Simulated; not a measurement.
# The cost of calculations on Zr31CO64

The system is a supercell of composition Zr31CO64 with a charge of −1 per cell. A run at the HSE06 level (96 atoms, 1×1×1 k mesh) needed 7.8 min, on 8 threads of an Arm Neoverse V2, building on an earlier run.

Cell: 96 atoms, edges of 10.379, 10.483 and 10.758 Å, angles of 90°, 99.7° and 90°, 12.02 Å³ per atom. Single points with forces, run with an electronic-structure code. Settings: a 1×1×1 k mesh; spin-polarised; total moment held. Each one ran with 8 threads of an Arm Neoverse V2.
- PBE (plane waves to 420 eV with PAW (an earlier set); started from an earlier run): 12 s; gap 0.96 eV, largest force 0.009 eV/Å, net moment 1.00 μB
- r²SCAN (plane waves to 500 eV with PAW (an earlier set)): 53 s; gap 1.44 eV, largest force 0.257 eV/Å, net moment 1.00 μB
- HSE06 (plane waves to 420 eV with PAW (an earlier set); started from an earlier run; also populations, field gradients and analysis of states): 7.8 min; gap 2.31 eV, largest force 0.412 eV/Å, net moment 1.00 μB

No ratio to PBE is drawn for r²SCAN or HSE06, since the runs differ in settings. From PBE to HSE06 the gap goes from 0.96 to 2.31 eV.

The HSE06 run was launched with `dft run input.yaml --threads 8 --pin off --max-ram 19783MiB --backend cpu --events-out ev --progress --plain --runs-dir out`.

Each time is the wall time of a single run on a shared host, where other jobs can slow it. The program was a development build of December 2026, and later builds may differ in speed. With spin, its times can include a search for a lower state. Gaps lie between the cell's highest filled and lowest empty level on the k mesh. Results belong to these settings; their convergence is not shown here.
